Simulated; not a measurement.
# What PBE and CCSD(T) cost for Ba3

Ba3 has 3 atoms, and is taken here as neutral and with spin multiplicity 1. A run at the CCSD(T)/def2-TZVPP level (120 basis functions) needed 8.0 s, on 4 threads of an Arm Neoverse V2, building on an earlier run.

Neighbour distances: Ba–Ba 4.57 to 4.59 Å. Single points, run with an electronic-structure code. Settings: no search from other starts; core potential; started from an earlier run. Each run used 4 threads of an Arm Neoverse V2.

| Method | Basis | Energy (hartree) | Correlation energy (hartree) | HOMO–LUMO gap (eV) | Wall time | Notes |
| --- | --- | --- | --- | --- | --- | --- |
| PBE | def2-TZVP (120 functions) | −76.44048 | – | 0.48 | 1.1 s |  |
| r²SCAN | def2-TZVP (120 functions) | −76.38893 | – | 0.54 | 2.4 s |  |
| BHLYP | def2-TZVP (120 functions) | −76.13885 | – | 2.39 | 1.4 s |  |
| r²SCAN0 | def2-TZVP (120 functions) | −76.31270 | – | 1.42 | 2.6 s |  |
| ωB97M-V | def2-TZVP (120 functions) | −76.15667 | – | 3.82 | 7.0 s |  |
| PBE-QIDH | def2-TZVP (120 functions) | −76.14584 | – | – | 2.4 s | no frozen orbitals |
| MP2 | def2-TZVP (120 functions) | −75.77758 | −0.50154 | – | 0.65 s | no frozen orbitals |
| RPA@PBE | def2-TZVP (120 functions) | −76.08757 | −0.83606 | – | 3.4 s | no frozen orbitals |
| CCSD(T) | def2-TZVPP (120 functions) | −75.84182 | −0.56578 | – | 8.0 s | no frozen orbitals |

No ratio to PBE/def2-TZVP is drawn for the higher levels, because of different settings or a start from an earlier run.

The CCSD(T)/def2-TZVPP run was launched with `dft run in.yaml --threads 4 --pin off --events-out ev --progress --plain --max-ram 3916MiB`.

Times are wall-clock times, each measured once on a shared host, where other jobs can slow it. The times of the program are those of a development build of December 2026. Results belong to these settings; their convergence is not shown here.
